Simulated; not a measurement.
The cost of calculations on C2H3Al2

C2H3Al2 has 7 atoms, and is taken here as neutral and with spin multiplicity 2. A run at the r²SCAN-D4/def2-SVP level (79 basis functions) needed 4.5 s, on 1 thread of an Intel Xeon Platinum 8259CL (Cascade Lake). Every run below took under ten seconds.

Neighbour distances: Al–Al 2.66 Å, Al–C 1.96 to 2.46 Å, C–C 1.25 Å, Al–H 1.53 to 1.76 Å. Single points, computed with an electronic-structure code. Settings: unrestricted. Each one ran with 1 thread of an Intel Xeon Platinum 8259CL (Cascade Lake).

Method     Basis                    Energy (hartree)  Wall time  Notes
r²SCAN-D4  def2-SVP (79 functions)  −562.41057        4.5 s      no search from other starts
HF         STO-3G (31 functions)    −554.36299        1.3 s

No cost ratio is given, since the runs differ in settings. ⟨S²⟩ of the unrestricted determinant reaches 1.43, against 0.75 for a pure spin state.

The r²SCAN-D4/def2-SVP run was launched with:
    dft run input.yaml --threads 1 --pin off --max-ram 2610MiB --events-out events.jsonl --progress --plain --runs-dir runs

Each time is the wall time of a single run on a shared host, where other jobs can slow it. The program was a development build of December 2026, and later builds may differ in speed. Unless noted, its times include a search for a lower state from other starts. The results hold for the settings shown, and need not be converged.
